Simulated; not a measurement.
# How long does r²SCAN take for C4H11BO?

C4H11BO (SMILES BCC(C)OC) has 17 atoms, and is taken here as neutral and with spin multiplicity 1. A run at the r²SCAN-D4/def2-SVP level (139 basis functions) needed 2.4 s, on 2 threads of an Intel Xeon Platinum 8259CL (Cascade Lake).

Neighbour distances include: C–O 1.40 to 1.42 Å, C–C 1.53 Å, B–C 1.56 Å, C–H 1.09 to 1.10 Å. Single points, computed with an electronic-structure code. Each run used 2 threads of an Intel Xeon Platinum 8259CL (Cascade Lake).
- r²SCAN-D4 (def2-SVP, 139 functions; no search from other starts): 2.4 s; energy −258.72489 hartree, HOMO–LUMO gap 4.00 eV
- HF (STO-3G, 41 functions): 0.40 s; energy −254.23497 hartree

No cost ratio is given, since the runs differ in settings.

The r²SCAN-D4/def2-SVP run was launched with `dft run input.yaml --threads 2 --pin off --max-ram 5220MiB --events-out events.jsonl --progress --plain --runs-dir runs`.

Times are wall-clock times, each measured once on a shared host, where other jobs can slow it. The program was a development build of December 2026, and later builds may differ in speed. Unless noted, its times include a search for a lower state from other starts. Results belong to these settings; their convergence is not shown here.
